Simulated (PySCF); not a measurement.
# How long does PBE0 take for C3H4BF4O2?

C3H4BF4O2 (SMILES FC(F)(F)C1(F)CO[BH2-]O1) has 14 atoms, and is taken here with a charge of −1 and with spin multiplicity 1. An NMR calculation at the PBE0/pcSseg-1 level (190 basis functions) needed 30 s in PySCF, on 1 thread of an Arm Neoverse V1.

Neighbour distances include: C–F 1.34 to 1.45 Å, C–O 1.30 to 1.37 Å, B–O 1.50 to 1.58 Å, C–C 1.54 Å. NMR calculations with field gradients, computed with PySCF 2.14.0 (with in-house routines). Settings: density fitting. Each one ran with 1 thread of an Arm Neoverse V1.
- LDA (6-31G*, 148 functions): 26 s; mean C shielding 83.1 ppm, mean H shielding 27.75 ppm, HOMO–LUMO gap 5.87 eV
- KT2 (pcSseg-1, 190 functions): 65 s; mean C shielding 74.6 ppm, mean H shielding 27.58 ppm, HOMO–LUMO gap 5.92 eV
- PBE0 (pcSseg-1, 190 functions): 30 s; mean C shielding 75.4 ppm, mean H shielding 27.85 ppm, HOMO–LUMO gap 8.19 eV

No ratio to LDA/6-31G* is drawn for PBE0/pcSseg-1, since the runs differ in settings.

Each time is the wall time of a single run on a host shared with other jobs, which makes it rough. Results belong to these settings; their convergence is not shown here.
